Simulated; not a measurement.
# The cost of calculations on Sr31O32

The system is a supercell of composition Sr31O32 with a charge of −1 per cell. A run at the HSE06 level (63 atoms, 1×1×1 shifted k mesh) finished in 94 s, on one NVIDIA GB300 GPU and 8 threads of an Arm Neoverse V2. Every run below took under five minutes.

Cell: 63 atoms, edges of 10.245 Å, angles of 90°, 17.07 Å³ per atom. Single point with forces, populations and analysis of states, run with an electronic-structure code. Settings: plane waves to 420 eV with PAW; a 1×1×1 shifted k mesh; spin-polarised; symmetry off. HSE06 took 94 s on one NVIDIA GB300 GPU and 8 threads of an Arm Neoverse V2. Result: gap 0.25 eV, largest force 0.091 eV/Å, net moment 1.00 μB.

Starting cell: 63 atoms, edges of 10.245 Å, angles of 90°, 17.07 Å³ per atom. Its atoms' positions may differ from those above. Relaxation of the atoms, run with an electronic-structure code. Further output: populations. Settings: plane waves to 420 eV with PAW; a 1×1×1 shifted k mesh; spin-polarised; symmetry off. PBEsol took 8.3 s on one NVIDIA GB300 GPU and 8 threads of an Arm Neoverse V2. Result: no gap, net moment 1.00 μB.

The HSE06 run was launched with `dft run in.yaml --threads 8 --pin off --max-ram 118750MiB --runs-dir r --events-out ev --progress --plain --backend cuda --devices 0,`.

Times are wall-clock times, each measured once on a host shared with other jobs, which makes it rough. Other jobs may have used the GPU too. The program was a development build of December 2026, and later builds may differ in speed. With spin, its times can include a search for a lower state. Gaps lie between the cell's highest filled and lowest empty level on the k mesh. The 1×1×1 mesh is coarse, and a denser one would cost more. Results belong to these settings; their convergence is not shown here.
